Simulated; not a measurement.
# Timings for Si2H5O: PBE, CCSD(T) and more

Si2H5O has 8 atoms, and is taken here with a charge of +1 and with spin multiplicity 1. A run at the CCSD(T)/def2-TZVP level (135 basis functions) finished in 16 s, on 1 thread of an Arm Neoverse V1. Every run below took under a minute.

Neighbour distances: Si–Si 2.37 Å, Si–O 1.60 Å, Si–H 1.48 to 1.49 Å, O–H 0.97 Å. Single points, computed with an electronic-structure code. Settings: def2-TZVP (135 functions). Each one ran with 1 thread of an Arm Neoverse V1.

| Method | Energy (hartree) | Correlation energy (hartree) | Wall time | Notes |
| --- | --- | --- | --- | --- |
| PBE | −656.61353 | – | 2.2 s |  |
| SVWN5 | −654.11136 | – | 1.5 s |  |
| r²SCAN | −656.90484 | – | 5.1 s |  |
| HF | −655.45656 | – | 1.2 s |  |
| B3LYP | −657.04717 | – | 3.3 s |  |
| PBE0-D4 | −656.67408 | – | 2.8 s |  |
| ωB97M-V | −656.92247 | – | 11 s |  |
| MP2 | −655.90196 | −0.44539 | 1.9 s | 11 frozen orbitals |
| CCSD(T) | −655.96038 | −0.50381 | 16 s | 11 frozen orbitals |

With matching settings and hardware, r²SCAN took about 2.4 times as long as PBE, ωB97M-V about 5.1 times and MP2 about 0.87 times. A ratio under one can come from fewer iterations or a quieter host. No ratio to PBE is drawn for CCSD(T), since the runs differ in settings. MP2 gives 88 % of the correlation energy of CCSD(T).

The CCSD(T) run was launched with `dft run input.yaml --threads 1 --pin off --max-ram 3480MiB --events-out events.jsonl --progress --plain --runs-dir runs`.

Times are wall-clock times, each measured once on a shared host, where other jobs can slow it. The times of the program are those of a development build of December 2026. Unless noted, its times include a search for a lower state from other starts. The results hold for the settings shown, and need not be converged.
